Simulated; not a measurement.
What r²SCAN and CCSD(T) cost for CH3FSiZn

CH3FSiZn has 7 atoms, and is taken here as neutral and with spin multiplicity 1. A run at the CCSD(T)/def2-TZVP level (165 basis functions) finished in 26 s, on 2 threads of an AMD EPYC 9B45 (Zen 5). Every run below took under a minute.

Neighbour distances: Zn–Si 2.75 Å, Si–F 1.66 Å, Si–C 1.91 Å, C–H 1.10 to 1.11 Å. Single points, computed with an electronic-structure code. Each run used 2 threads of an AMD EPYC 9B45 (Zen 5).

Method   Basis                       Energy (hartree)  Correlation energy (hartree)  HOMO–LUMO gap (eV)  Dipole (D)  Wall time  Notes
PBE0     def2-TZVPD (198 functions)  −2208.22023       –                             3.50                2.24        2.6 s      also forces
CCSD(T)  def2-TZVP (165 functions)   −2207.04684       −1.17366                      –                   –           26 s       12 frozen orbitals

No ratio is drawn from the two times, since the runs differ in settings.

Another geometry was used too. Neighbour distances: Zn–Si 2.38 Å, Si–F 1.67 Å, Si–C 1.92 Å, C–H 1.09 Å. Single point, run with an electronic-structure code. Settings: def2-SVP (92 functions); no search from other starts. r²SCAN-D4 took 0.54 s on 2 threads of an AMD EPYC 9B45 (Zen 5). Result: energy −2208.07839 hartree.

The CCSD(T)/def2-TZVP run was launched with:
    dft run input.yaml --threads 2 --pin off --max-ram 4350MiB --events-out events.jsonl --progress --plain --runs-dir runs

Times are wall-clock times, each measured once on a shared host, where other jobs can slow it. The program was a development build of December 2026, and later builds may differ in speed. Unless noted, its times include a search for a lower state from other starts. The results hold for the settings shown, and need not be converged.
